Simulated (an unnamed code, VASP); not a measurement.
# What PBE and G₀W₀@PBE cost for LiH

The system is a crystal of composition LiH. A run at the G₀W₀@PBE level (2 atoms, 6×6×6 k mesh) needed 84 s in the unnamed code, on one NVIDIA H100 GPU and 2 threads of an AMD EPYC 7R13 (Zen 3).

Cell: 2 atoms, space group F-43m, edges of 3.034 Å, angles of 60°, 9.87 Å³ per atom. Single points, computed with the unnamed code. Settings: no spin polarisation.

| Method | Basis | k mesh | Gap (eV) | Pressure (GPa) | Wall time | Hardware | Notes |
| --- | --- | --- | --- | --- | --- | --- | --- |
| PBE | PAW, 420 eV | 10×10×10 | 4.23 | −0.1 | 0.37 s | 2 threads, AMD EPYC 9R45 (Zen 5) | also forces, stress, bands on a path and fields on a grid |
| r²SCAN | PAW, 500 eV | 8×8×8 | 4.72 | 0.0 | 0.73 s | 2 threads, Arm Neoverse V1 | also forces and stress |
| HF | PAW, 420 eV | 8×8×8 | 12.18 | 2.2 | 8.9 s | 2 threads, AMD EPYC 9R45 (Zen 5) | also forces, stress and bands on a path |
| HSE06 | PAW, 420 eV | 8×8×8 | 5.25 | −0.3 | 9.9 s | 2 threads, AMD EPYC 9R45 (Zen 5) | also forces, stress and bands on a path |
| PBE0 | PAW, 420 eV | 8×8×8 | 5.97 | −0.3 | 9.6 s | 2 threads, AMD EPYC 9R45 (Zen 5) | also forces, stress and bands on a path |
| G₀W₀@HSE06 | PAW, 420 eV | 6×6×6 | 7.12 | – | 1.9 min | 1 × NVIDIA H100 + 2 threads, AMD EPYC 7R13 (Zen 3) | 108 empty bands; screening to 180 eV; contour deformation |
| G₀W₀@PBE | PAW, 420 eV | 6×6×6 | 6.48 | – | 84 s | 1 × NVIDIA H100 + 2 threads, AMD EPYC 7R13 (Zen 3) | 210 empty bands; screening to 260 eV; contour deformation |
| G₀W₀@PBE0 | PAW, 420 eV | 6×6×6 | 7.39 | – | 1.9 min | 1 × NVIDIA H100 + 2 threads, AMD EPYC 7R13 (Zen 3) | 108 empty bands; screening to 180 eV; contour deformation |

With matching settings and hardware, PBE0 took about 1.1 times as long as HF. No ratio to HF is drawn for G₀W₀@HSE06, G₀W₀@PBE or G₀W₀@PBE0, since the runs differ in hardware and settings. The 7.12 eV of G₀W₀@HSE06 is a quasiparticle gap; its starting point has 5.35 eV.

The cell is the same as above. Single points, run with VASP 6.6.1. Settings: no spin polarisation.

| Method | Basis | k mesh | Gap (eV) | Hardware | Notes |
| --- | --- | --- | --- | --- | --- |
| PBE | PAW (H, Li_sv), 520 eV | 6×6×6 | 4.30 | 1 MPI rank, AMD EPYC 7R43 (Zen 3) |  |
| r²SCAN | PAW (H, Li_sv), 520 eV | 6×6×6 | 4.88 | 1 MPI rank, AMD EPYC 7R43 (Zen 3) |  |
| HF | PAW (H, Li_sv), 520 eV | 8×8×8 | 12.16 | 1 MPI rank, AMD EPYC 7R13 (Zen 3) |  |
| PBE0 | PAW (H, Li_sv), 520 eV | 6×6×6 | 6.09 | 1 MPI rank, AMD EPYC 7R43 (Zen 3) |  |
| G₀W₀@PBE | PAW (H_GW, Li_GW), 500 eV | 6×6×6 | 6.53 | 1 MPI rank, Intel Xeon Platinum 8559C (Emerald Rapids) | 137 bands; screening to 200 eV; PRECFOCK = Fast |

From PBE to PBE0 the gap goes from 4.30 to 6.09 eV. The 6.53 eV of G₀W₀@PBE is a quasiparticle gap; its starting point has 4.29 eV.

The starting cell is the same as above. Relaxation of cell and atoms, run with VASP 6.6.1. Settings: plane waves to 600 eV with PAW (H, Li_sv); a 6×6×6 k mesh; no spin polarisation; HSE06 with 1 MPI rank on an Intel Xeon 6975P-C (Granite Rapids). Result: relaxed volume 9.69 Å³/atom, gap 5.38 eV.

Starting cell: 2 atoms, space group F-43m, edges of 3.031 Å, angles of 60°, 9.85 Å³ per atom. Relaxations of cell and atoms, computed with the unnamed code. Settings: a 10×10×10 k mesh; no spin polarisation. Each one ran with 2 threads of an AMD EPYC 9R45 (Zen 5).

| Method | Basis | Relaxed volume (Å³/atom) | Gap (eV) | Wall time | Notes |
| --- | --- | --- | --- | --- | --- |
| LDA | PAW, 420 eV | 9.13 | 4.10 | 0.78 s | also fields on a grid |
| r²SCAN | PAW, 500 eV | 9.87 | 4.75 | 0.90 s |  |

No ratio is drawn from the two times, since the runs differ in settings.

The r²SCAN (unnamed code, relaxation) run was launched with `dft run input.yaml --threads 2 --pin off --max-ram 2211MiB --backend cpu --events-out ev --progress --plain --runs-dir out`.

Each time is the wall time of a single run on a shared host, where other jobs can slow it. Other jobs may have used the GPU too. The times of the unnamed code are those of a development build of December 2026. Gaps are read on the k mesh, which can miss the band edges. Results belong to these settings; their convergence is not shown here.
